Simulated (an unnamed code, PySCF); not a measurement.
# The cost of calculations on C6H7N

C6H7N (SMILES N#CC1C=CCC1) has 14 atoms, and is taken here as neutral and with spin multiplicity 1. A run at the CCSD(T)/def2-TZVPP level (315 basis functions) finished in 46 s in the unnamed code, on one NVIDIA H100 GPU and 2 threads of an AMD EPYC 7R13 (Zen 3).

Neighbour distances: C–N 1.15 Å, C–C 1.33 to 1.55 Å, C–H 1.08 to 1.10 Å. Single points, computed with the unnamed code. Each run used one NVIDIA H100 GPU and 2 threads of an AMD EPYC 7R13 (Zen 3).

| Method | Basis | Energy (hartree) | Correlation energy (hartree) | HOMO–LUMO gap (eV) | Dipole (D) | Wall time | Notes |
| --- | --- | --- | --- | --- | --- | --- | --- |
| BLYP-D4 | def2-TZVPP (315 functions) | −287.57732 | – | 5.31 | – | 3.6 s |  |
| revPBE-D4 | def2-TZVPP (315 functions) | −287.63085 | – | 5.35 | – | 3.6 s |  |
| B97M-V | def2-TZVPP (315 functions) | −287.67493 | – | 5.85 | – | 6.0 s |  |
| r²SCAN-D4 | def2-TZVPP (315 functions) | −287.50212 | – | 5.74 | 4.27 | 4.2 s | also forces |
| BHLYP-D4 | def2-TZVPP (315 functions) | −287.50897 | – | 9.64 | – | 7.0 s |  |
| HSE06-D4 | def2-TZVPP (315 functions) | −287.31800 | – | 6.71 | – | 5.5 s |  |
| PBE0-D4 | def2-TZVPP (315 functions) | −287.33521 | – | 7.50 | – | 4.1 s |  |
| PBE-QIDH | def2-TZVPP (315 functions) | −287.28194 | – | – | – | 9.0 s | 7 frozen orbitals |
| MP2 | def2-QZVPP (609 functions) | −287.04923 | −1.22366 | – | – | 5.5 s | 7 frozen orbitals |
| RPA@PBE | def2-TZVPP (315 functions) | −287.59149 | −1.84167 | – | – | 3.4 s | 7 frozen orbitals |
| CCSD(T) | def2-TZVPP (315 functions) | −287.05764 | −1.24401 | – | – | 46 s | 7 frozen orbitals |

No ratio to BLYP-D4/def2-TZVPP is drawn for the higher levels, because of different settings or a GPU on a shared host.

Another geometry was used too. Neighbour distances: C–N 1.14 Å, C–C 1.32 to 1.55 Å, C–H 1.08 to 1.10 Å. No bond of normal length joins C6H6N and H, which come within 1.96 Å. The geometry need not be a minimum. Single points, computed with PySCF 2.14.0. Settings: 6-31G* (112 functions). Each one ran with 1 thread of an Intel Xeon at 2.7 GHz.

| Method | Energy (hartree) | Correlation energy (hartree) | HOMO–LUMO gap (eV) | Dipole (D) | Notes |
| --- | --- | --- | --- | --- | --- |
| PBE | −287.06029 | – | 3.79 | 4.51 |  |
| r²SCAN | −287.25515 | – | 4.14 | 4.69 |  |
| B3LYP | −287.43167 | – | 5.47 | 4.65 |  |
| B2PLYP | −287.10786 | – | – | – | 7 frozen orbitals |
| CCSD(T) | −286.58454 | −1.02291 | – | – | 7 frozen orbitals |

The CCSD(T)/def2-TZVPP run was launched with `dft run in.yaml --threads 2 --pin off --events-out ev --progress --plain --max-ram 22528MiB --backend cuda --devices 0, --max-vram 18GiB`.

Each time is the wall time of a single run on a shared host, where other jobs can slow it. Other jobs may have used the GPU too. The times of the unnamed code are those of a development build of December 2026. Unless noted, its times include a search for a lower state from other starts. The results hold for the settings shown, and need not be converged.
